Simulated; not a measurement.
Timings for C4H10BFSi: r²SCAN and PBE0

C4H10BFSi (SMILES C[SiH2]CC=CBF) has 17 atoms, and is taken here as neutral and with spin multiplicity 3, which need not be its ground state. A run at the PBE0/def2-SVPD level (227 basis functions) finished in 11 s, on 4 threads of an Arm Neoverse V1. Every run below took under a minute.

Neighbour distances include: Si–C 1.88 to 1.92 Å, B–F 1.33 Å, C–C 1.35 to 1.49 Å, B–C 1.54 Å. Single point, run with an electronic-structure code. Settings: def2-SVPD (227 functions); unrestricted. PBE0 took 11 s on 4 threads of an Arm Neoverse V1. Result: energy −571.81382 hartree.

Another geometry was used too. Neighbour distances include: Si–C 1.89 to 1.93 Å, B–F 1.33 Å, C–C 1.34 to 1.47 Å, B–C 1.53 Å. Single point, computed with an electronic-structure code. Settings: def2-SVP (152 functions); unrestricted; no search from other starts. r²SCAN-D4 took 4.5 s on 4 threads of an Arm Neoverse V1. Result: energy −572.06005 hartree.

The PBE0/def2-SVPD run was launched with:
    dft run input.yaml --threads 4 --pin off --max-ram 7830MiB --events-out events.jsonl --progress --plain --runs-dir runs

Times are wall-clock times, each measured once on a shared host, where other jobs can slow it. The times of the program are those of a development build of December 2026. Unless noted, its times include a search for a lower state from other starts. Results belong to these settings; their convergence is not shown here.
